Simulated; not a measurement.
# BF: results and run times by method

BF has 2 atoms, and is taken here with a charge of −1 and with spin multiplicity 6, which need not be its ground state. A run at the CCSDT(Q)/aug-cc-pVDZ level (46 basis functions) took 39 s, on 1 thread of an Arm Neoverse V2. Every run below took under a minute.

Neighbour distances: B–F 1.40 Å. Single points, run with an electronic-structure code.

| Method | Basis | Energy (hartree) | Correlation energy (hartree) | Wall time | Hardware | Notes |
| --- | --- | --- | --- | --- | --- | --- |
| LDA | aug-cc-pVDZ (46 functions) | −123.26451 | – | 1.6 s | 1 thread, Arm Neoverse V2 | unrestricted |
| PBE | aug-cc-pVDZ (46 functions) | −124.07345 | – | 3.6 s | 1 thread, Arm Neoverse V2 | unrestricted |
| r²SCAN | aug-cc-pVDZ (46 functions) | −124.16277 | – | 9.0 s | 1 thread, Arm Neoverse V2 | unrestricted |
| HF | aug-cc-pVDZ (46 functions) | −123.73289 | – | 1.3 s | 1 thread, Arm Neoverse V2 | unrestricted |
| B3LYP | aug-cc-pVDZ (46 functions) | −124.20580 | – | 4.3 s | 1 thread, Arm Neoverse V2 | unrestricted |
| PBE0 | aug-cc-pVDZ (46 functions) | −124.08598 | – | 4.0 s | 1 thread, Arm Neoverse V2 | unrestricted |
| ωB97M-V | aug-cc-pVDZ (46 functions) | −124.15686 | – | 7.5 s | 1 thread, Arm Neoverse V2 | unrestricted |
| B2PLYP | aug-cc-pVDZ (46 functions) | −124.10517 | – | 8.0 s | 1 thread, Arm Neoverse V2 | 2 frozen orbitals; unrestricted |
| MP2 | aug-cc-pVDZ (46 functions) | −123.91191 | −0.18372 | 2.3 s | 1 thread, Arm Neoverse V2 | 2 frozen orbitals; restricted open-shell |
| RPA@PBE | aug-cc-pVDZ (46 functions) | −124.05702 | −0.33856 | 5.5 s | 1 thread, Arm Neoverse V2 | 2 frozen orbitals; unrestricted |
| CCSD(T) | aug-cc-pVDZ (46 functions) | −123.93589 | −0.20299 | 8.5 s | 1 thread, Arm Neoverse V2 | 2 frozen orbitals; unrestricted |
| CCSD(T) | aug-cc-pVTZ (92 functions) | −124.03733 | −0.26142 | 33 s | 1 × NVIDIA H100 + 2 threads, AMD EPYC 7R13 (Zen 3) | 2 frozen orbitals; unrestricted; also forces |
| CCSDT(Q) | aug-cc-pVDZ (46 functions) | −123.93653 | −0.20364 | 39 s | 1 thread, Arm Neoverse V2 | 2 frozen orbitals; unrestricted |

No ratio to PBE/aug-cc-pVDZ is drawn for the higher levels, because of different hardware or settings or searches for a lower state. The highest filled level lies above zero in at least one run, where the extra charge is then held only by the finite basis. CCSDT(Q)/aug-cc-pVDZ lies 0.64 millihartree below CCSD(T)/aug-cc-pVDZ.

The CCSDT(Q)/aug-cc-pVDZ run was launched with `dft run in.yaml --threads 1 --pin off --events-out ev --progress --plain --max-ram 2393MiB`.

Times are wall-clock times, each measured once on a shared host, where other jobs can slow it. Other jobs may have used the GPU too. The program was a development build of December 2026, and later builds may differ in speed. Unless noted, its times include a search for a lower state from other starts. The results hold for the settings shown, and need not be converged.
